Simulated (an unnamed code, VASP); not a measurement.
The cost of calculations on Li33F31

The system is a supercell of composition Li33F31 with a charge of +2 per cell. A run at the HSE06 level (64 atoms, 1×1×1 shifted k mesh) took 81 s in the unnamed code, on 7 threads of an Arm Neoverse V2.

Cell: 64 atoms, edges of 8.015 Å, angles of 90°, 8.05 Å³ per atom. Single point with forces, populations and analysis of states, run with the unnamed code. Settings: plane waves to 420 eV with PAW; a 1×1×1 shifted k mesh; no spin polarisation; symmetry off. HSE06 took 81 s on 7 threads of an Arm Neoverse V2. Result: gap 9.53 eV, largest force 0.096 eV/Å.

The cell is the same as above. Single point with forces and stress, computed with VASP 6.6.1. Settings: plane waves to 520 eV with PAW (F, Li_sv); a 1×1×1 shifted k mesh; no spin polarisation; symmetry off. PBEsol result: largest force 0.051 eV/Å.

The HSE06 run was launched with:
    dft run in.yaml --threads 7 --pin off --max-ram 13300MiB --runs-dir r --events-out ev --progress --plain

Each time is the wall time of a single run on a shared host, where other jobs can slow it. The times of the unnamed code are those of a development build of December 2026. Gaps lie between the cell's highest filled and lowest empty level on the k mesh. The 1×1×1 mesh is coarse, and a denser one would cost more. The results hold for the settings shown, and need not be converged.
